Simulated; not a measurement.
What r²SCAN and CCSD(T) cost for C5H7NOS

C5H7NOS (SMILES CC(O)=C(S)CC#N) has 15 atoms, and is taken here as neutral and with spin multiplicity 1. A run at the CCSD(T)/def2-SVP level (151 basis functions) finished in 46 s, on 2 threads of an Intel Xeon Platinum 8488C (Sapphire Rapids).

Neighbour distances include: C–S 1.79 Å, C–O 1.34 Å, C–N 1.16 Å, C–C 1.36 to 1.51 Å. Single points, computed with an electronic-structure code. Hardware for each run: 2 threads of an Intel Xeon Platinum 8488C (Sapphire Rapids).

Method   Basis                       Energy (hartree)  Correlation energy (hartree)  Wall time  Notes
MP2      def2-TZVPP (357 functions)  −721.78557        −1.41706                      17 s       12 frozen orbitals
CCSD(T)  def2-SVP (151 functions)    −721.10604        −1.24549                      46 s       12 frozen orbitals

No cost ratio is given, since the runs differ in settings.

Another geometry was used too. Neighbour distances include: C–S 1.78 Å, C–O 1.38 Å, C–N 1.14 Å, C–C 1.34 to 1.51 Å. Single point, computed with an electronic-structure code. Settings: def2-SVP (151 functions); no search from other starts. r²SCAN-D4 took 2.5 s on 2 threads of an Intel Xeon Platinum 8488C (Sapphire Rapids). Result: energy −722.29514 hartree, HOMO–LUMO gap 4.54 eV.

The CCSD(T)/def2-SVP run was launched with:
    dft run input.yaml --threads 2 --pin off --max-ram 5220MiB --events-out events.jsonl --progress --plain --runs-dir runs

Each time is the wall time of a single run on a shared host, where other jobs can slow it. The times of the program are those of a development build of December 2026. Unless noted, its times include a search for a lower state from other starts. The results hold for the settings shown, and need not be converged.
